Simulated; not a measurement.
# How long does r²SCAN take for SiPNHO?

SiPNHO (SMILES O=[Si]N=P) has 5 atoms, and is taken here as neutral and with spin multiplicity 2. A run at the r²SCAN-D4/def2-SVP level (69 basis functions) needed 3.6 s, on 1 thread of an Arm Neoverse V2. Every run below took under ten seconds.

Neighbour distances: P–N 1.68 Å, Si–O 1.50 Å, Si–N 1.60 Å, P–H 1.43 Å. Single points, computed with an electronic-structure code. Settings: unrestricted. Each run used 1 thread of an Arm Neoverse V2.
- r²SCAN-D4 (def2-SVP, 69 functions; no search from other starts): 3.6 s; energy −760.94401 hartree
- HF (STO-3G, 29 functions): 0.75 s; energy −750.50149 hartree

No cost ratio is given, since the runs differ in settings.

The r²SCAN-D4/def2-SVP run was launched with `dft run input.yaml --threads 1 --pin off --max-ram 2610MiB --events-out events.jsonl --progress --plain --runs-dir runs`.

Times are wall-clock times, each measured once on a host shared with other jobs, which makes it rough. The times of the program are those of a development build of December 2026. Unless noted, its times include a search for a lower state from other starts. The results hold for the settings shown, and need not be converged.
